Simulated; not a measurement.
# Si10H14O at 2 levels of theory: results, times and hardware

Si10H14O has 25 atoms, and is taken here with a charge of −1 and with spin multiplicity 2. A run at the PBE0-D4/def2-SVP level (264 basis functions) needed 25 s, on 4 threads of an Arm Neoverse V2. Every run below took under a minute.

Neighbour distances: Si–Si 2.35 to 2.36 Å, Si–O 1.56 Å, Si–H 1.51 Å. Single points, run with an electronic-structure code. Settings: def2-SVP (264 functions); unrestricted; no search from other starts. Hardware for each run: 4 threads of an Arm Neoverse V2.

| Method | Energy (hartree) | Wall time | Notes |
| --- | --- | --- | --- |
| PBE-D4 | −2976.20242 | 16 s | started from an earlier run |
| PBE0-D4 | −2976.48733 | 25 s |  |

No cost ratio is given, since the runs differ in settings. The highest filled level lies above zero in at least one run, where the extra charge is then held only by the finite basis.

The PBE0-D4 run was launched with `dft run in.yaml --threads 4 --pin off --events-out ev --progress --plain --max-ram 6963MiB`.

Each time is the wall time of a single run on a shared host, where other jobs can slow it. The times of the program are those of a development build of December 2026. Results belong to these settings; their convergence is not shown here.
